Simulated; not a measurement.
# How long does r²SCAN take for AlSiHS2?

AlSiHS2 (SMILES [SH][Al]1[Si][S]1) has 5 atoms, and is taken here as neutral and with spin multiplicity 3, which need not be its ground state. A run at the r²SCAN-D4/def2-SVP level (77 basis functions) took 12 s, on 1 thread of an AMD EPYC (Zen 3). Every run below took under a minute.

Neighbour distances: Si–S 2.40 Å, Al–S 2.21 to 2.22 Å, Al–Si 2.38 Å, S–H 1.34 Å. Single points, computed with an electronic-structure code. Settings: unrestricted. Each one ran with 1 thread of an AMD EPYC (Zen 3).

| Method | Basis | Energy (hartree) | Wall time | Notes |
| --- | --- | --- | --- | --- |
| r²SCAN-D4 | def2-SVP (77 functions) | −1328.40857 | 12 s | no search from other starts |
| HF | STO-3G (37 functions) | −1311.49097 | 8.7 s |  |

No ratio is drawn from the two times, since the runs differ in settings. A busy host probably lengthened the run of HF/STO-3G.

The r²SCAN-D4/def2-SVP run was launched with `dft run input.yaml --threads 1 --pin off --max-ram 2610MiB --events-out events.jsonl --progress --plain --runs-dir runs`.

Times are wall-clock times, each measured once on a shared host, where other jobs can slow it. The times of the program are those of a development build of December 2026. Unless noted, its times include a search for a lower state from other starts. The results hold for the settings shown, and need not be converged.
